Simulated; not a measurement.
# The cost of calculations on NaSi47C47

The system is a supercell of composition NaSi47C47 with a charge of +1 per cell. A run at the HSE06 level (95 atoms, 1×1×1 shifted k mesh) took 50 s, on one NVIDIA H100 GPU and 5 threads of an AMD EPYC 7R13 (Zen 3), building on an earlier run. Every run below took under a minute.

Cell: 95 atoms, edges of 10.718, 10.718 and 10.129 Å, angles of 90°, 90° and 120°, 10.61 Å³ per atom. Single points with forces, computed with an electronic-structure code. Settings: a 1×1×1 shifted k mesh; spin-polarised; total moment held. Each run used one NVIDIA H100 GPU and 5 threads of an AMD EPYC 7R13 (Zen 3).
- PBE (plane waves to 420 eV with PAW (an earlier set); started from an earlier run): 25 s; gap 0.71 eV, largest force 0.014 eV/Å, net moment 2.00 μB
- r²SCAN (plane waves to 500 eV with PAW (an earlier set)): 26 s; gap 0.95 eV, largest force 0.121 eV/Å, net moment 2.00 μB
- HSE06 (plane waves to 420 eV with PAW (an earlier set); started from an earlier run; also populations, field gradients and analysis of states): 50 s; largest force 0.235 eV/Å

No ratio to PBE is drawn for r²SCAN or HSE06, since the runs differ in settings. At one k point in this cell, the results of HSE06 may be off. A busy host probably lengthened the runs of PBE and r²SCAN.

Times are wall-clock times, each measured once on a shared host, where other jobs can slow it. Other jobs may have used the GPU too. The program was a development build of December 2026, and later builds may differ in speed. With spin, its times can include a search for a lower state. Gaps lie between the cell's highest filled and lowest empty level on the k mesh. Results belong to these settings; their convergence is not shown here.
